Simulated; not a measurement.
# How long does r²SCAN take for InSiNH5Cl?

InSiNH5Cl has 9 atoms, and is taken here as neutral and with spin multiplicity 1. A run at the r²SCAN-D4/def2-SVP level (101 basis functions) finished in 2.0 s, on 2 threads of an Intel Xeon Platinum 8259CL (Cascade Lake). Every run below took under ten seconds.

Neighbour distances include: In–Cl 2.49 Å, In–Si 3.09 Å, In–N 2.15 Å, Si–Cl 2.16 Å. Single points, computed with an electronic-structure code. Each one ran with 2 threads of an Intel Xeon Platinum 8259CL (Cascade Lake).

| Method | Basis | Energy (hartree) | HOMO–LUMO gap (eV) | Wall time | Notes |
| --- | --- | --- | --- | --- | --- |
| r²SCAN-D4 | def2-SVP (101 functions) | −997.32953 | 4.50 | 2.0 s | no search from other starts; core potential |
| HF | STO-3G (55 functions) | −6479.80099 | – | 0.75 s |  |

No cost ratio is given, since the runs differ in settings.

The r²SCAN-D4/def2-SVP run was launched with `dft run input.yaml --threads 2 --pin off --max-ram 4350MiB --events-out events.jsonl --progress --plain --runs-dir runs`.

Each time is the wall time of a single run on a shared host, where other jobs can slow it. The times of the program are those of a development build of December 2026. Unless noted, its times include a search for a lower state from other starts. Results belong to these settings; their convergence is not shown here.
